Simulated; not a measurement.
# How long does B3LYP take for SnSiH4Cl2?

SnSiH4Cl2 has 8 atoms, and is taken here as neutral and with spin multiplicity 1. A geometry optimisation at the B3LYP-D4/def2-SVP level (100 basis functions) finished in 29 s, on 2 threads of an AMD EPYC 9R14 (Zen 4). Every run below took under a minute.

Neighbour distances at the start: Sn–Cl 2.40 to 2.41 Å, Si–H 1.45 to 1.49 Å. No bond of normal length joins SnCl2 and SiH4, which come within 2.99 Å. Geometry optimisation, run with an electronic-structure code. Settings: def2-SVP (100 functions); core potential. B3LYP-D4 took 29 s on 2 threads of an AMD EPYC 9R14 (Zen 4). Result: energy −1426.44770 hartree, dipole 3.02 D.

Another geometry was used too. Neighbour distances: Sn–Cl 2.41 to 2.43 Å, Si–H 1.48 to 1.49 Å. No bond of normal length joins SnCl2, H and SiH3, which come within 1.93 Å. The geometry need not be a minimum. Single point with forces, run with an electronic-structure code. Settings: def2-SVP (100 functions); no search from other starts; core potential. PBE0-D4 took 16 s on 4 threads of an Arm Neoverse V2. Result: energy −1425.88818 hartree.

The B3LYP-D4 run was launched with `dft run input.yaml --threads 2 --pin off --max-ram 3072MiB --backend cpu --events-out ev --progress --plain --runs-dir out`.

Each time is the wall time of a single run on a host shared with other jobs, which makes it rough. The times of the program are those of a development build of December 2026. Unless noted, its times include a search for a lower state from other starts. Results belong to these settings; their convergence is not shown here.
